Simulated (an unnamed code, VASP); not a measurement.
# How long does HSE06 take for Y3InN?

The system is a crystal of composition Y3InN. A run at the HSE06 level (5 atoms, 2×2×2 k mesh) took 5.6 min in VASP, with 1 MPI rank on an Intel Xeon Platinum 8559C (Emerald Rapids).

Starting cell: 5 atoms, space group Pm-3m, edges of 4.920 Å, angles of 90°, 23.82 Å³ per atom. Relaxation of cell and atoms, computed with the unnamed code. Settings: plane waves to 500 eV with PAW; a 6×6×6 k mesh; no spin polarisation; r²SCAN. Result: relaxed volume 22.25 Å³/atom, no gap.

Another cell: 5 atoms, space group Pm-3m, edges of 4.757 Å, angles of 90°, 21.53 Å³ per atom. Single point with fields on a grid, computed with VASP 6.6.1. Settings: plane waves to 520 eV with PAW (In_d, N, Y_sv); a 2×2×2 k mesh; no spin polarisation. HSE06 took 5.6 min with 1 MPI rank on an Intel Xeon Platinum 8559C (Emerald Rapids). Result: no gap, pressure 1.6 GPa.

The time of HSE06 includes a first step with PBE, which took 19 s.

Each step of the HSE06 run was launched with `mpirun -np 1 vasp_std > vasp.out`.

Each time is the wall time of a single run on a shared host, where other jobs can slow it. The unnamed code was a development build of December 2026. The 2×2×2 mesh is coarse, and a denser one would cost more. The results hold for the settings shown, and need not be converged.
